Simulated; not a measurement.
# C2H2Sn: results and run times by method

C2H2Sn (SMILES [CH]1=[Sn]=[CH]1) has 5 atoms, and is taken here as neutral and with spin multiplicity 3, which need not be its ground state. A run at the PBE0/def2-TZVPD level (148 basis functions) needed 42 s, on 1 thread of an Intel Xeon at 2.5 GHz (Skylake/Cascade Lake). Every run below took under a minute.

Neighbour distances: Sn–C 2.15 Å, C–C 1.33 Å, C–H 1.10 Å. Single point, computed with an electronic-structure code. Settings: def2-TZVPD (148 functions); unrestricted; core potential. PBE0 took 42 s on 1 thread of an Intel Xeon at 2.5 GHz (Skylake/Cascade Lake). Result: energy −291.49494 hartree.

Another geometry was used too. Neighbour distances: Sn–C 2.14 Å, C–C 1.34 Å, C–H 1.08 Å. Single point, run with an electronic-structure code. Settings: def2-SVP (64 functions); unrestricted; no search from other starts; core potential. r²SCAN-D4 took 9.6 s on 1 thread of an Intel Xeon at 2.5 GHz (Skylake/Cascade Lake). Result: energy −291.51506 hartree.

The PBE0/def2-TZVPD run was launched with `dft run input.yaml --threads 1 --pin off --max-ram 2610MiB --events-out events.jsonl --progress --plain --runs-dir runs`.

Times are wall-clock times, each measured once on a host shared with other jobs, which makes it rough. The program was a development build of December 2026, and later builds may differ in speed. Unless noted, its times include a search for a lower state from other starts. Results belong to these settings; their convergence is not shown here.
